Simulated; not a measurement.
# CH3AlN at 6 levels of theory: results, times and hardware

CH3AlN has 6 atoms, and is taken here with a charge of +1 and with spin multiplicity 1. A run at the CCSD(T)/def2-TZVPP level (146 basis functions) took 6.0 s, on 2 threads of an Arm Neoverse V2.

Neighbour distances: Al–N 2.12 Å, C–N 1.27 Å, N–H 1.02 Å, C–H 1.09 Å. Single points, computed with an electronic-structure code. Settings: def2-TZVPP (146 functions). Hardware for each run: 2 threads of an Arm Neoverse V2.

| Method | Energy (hartree) | Correlation energy (hartree) | HOMO–LUMO gap (eV) | Wall time | Notes |
| --- | --- | --- | --- | --- | --- |
| PBE-D4 | −336.62003 | – | – | 0.90 s |  |
| r²SCAN-D4 | −336.78017 | – | – | 1.8 s |  |
| B3LYP-D4 | −336.90659 | – | – | 1.1 s |  |
| PBE0-D4 | −336.64541 | – | 4.90 | 1.2 s |  |
| ωB97M-V | −336.82510 | – | – | 3.8 s |  |
| CCSD(T) | −336.24594 | −0.44709 | – | 6.0 s | 7 frozen orbitals |

On like hardware and at like settings, ωB97M-V took about 2.2 times as long as r²SCAN-D4, and CCSD(T) about 3.4 times.

The CCSD(T) run was launched with `dft run in.yaml --threads 2 --pin off --events-out ev --progress --plain --max-ram 4352MiB`.

Times are wall-clock times, each measured once on a host shared with other jobs, which makes it rough. The program was a development build of December 2026, and later builds may differ in speed. Unless noted, its times include a search for a lower state from other starts. Results belong to these settings; their convergence is not shown here.
